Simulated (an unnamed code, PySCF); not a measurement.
Timings for C2HO: PBE, CCSD(T) and more

C2HO (SMILES [C+]1=CO1) has 4 atoms, and is taken here with a charge of +1 and with spin multiplicity 1. A run at the CCSD(T)/def2-TZVPP level (107 basis functions) needed 3.1 s in the unnamed code, on 2 threads of an Arm Neoverse V1. Every run below took under ten seconds.

Neighbour distances: C–O 1.26 to 1.42 Å, C–C 1.45 Å, C–H 1.09 Å. Single points, computed with the unnamed code. Settings: def2-TZVPP (107 functions). Each run used 2 threads of an Arm Neoverse V1.

Method     Energy (hartree)  Correlation energy (hartree)  HOMO–LUMO gap (eV)  Wall time  Notes
PBE-D4     −151.37733        –                             –                   0.60 s
r²SCAN-D4  −151.46311        –                             –                   1.4 s
B3LYP-D4   −151.54841        –                             –                   0.75 s
PBE0-D4    −151.37396        –                             4.93                0.70 s
ωB97M-V    −151.51154        –                             –                   2.4 s
CCSD(T)    −151.26039        −0.52362                      –                   3.1 s      3 frozen orbitals

With matching settings and hardware, ωB97M-V took about 1.7 times as long as r²SCAN-D4, and CCSD(T) about 2.3 times. No ratio to r²SCAN-D4 is drawn for B3LYP-D4 or PBE0-D4, because of a very short run.

Another geometry was used too. Neighbour distances: C–O 1.26 to 1.41 Å, C–C 1.45 Å, C–H 1.10 Å. Single points, computed with PySCF 2.14.0 (with in-house routines). Settings: def2-TZVP (99 functions); density fitting. Hardware for each run: 1 thread of an Arm Neoverse V1.

Method       Energy (hartree)  HOMO–LUMO gap (eV)
OPBE         −151.48399        2.11
TPSS-D3(BJ)  −151.57950        2.40
HF           −150.73655        13.64
PBE0-D3(BJ)  −151.37383        4.92

No ratio to OPBE is drawn for TPSS-D3(BJ) or PBE0-D3(BJ), because of different settings or a very short run.

The CCSD(T)/def2-TZVPP run was launched with:
    dft run in.yaml --threads 2 --pin off --events-out ev --progress --plain --max-ram 4352MiB

Each time is the wall time of a single run on a host shared with other jobs, which makes it rough. The unnamed code was a development build of December 2026, and later builds may differ in speed. Unless noted, its times include a search for a lower state from other starts. The results hold for the settings shown, and need not be converged.
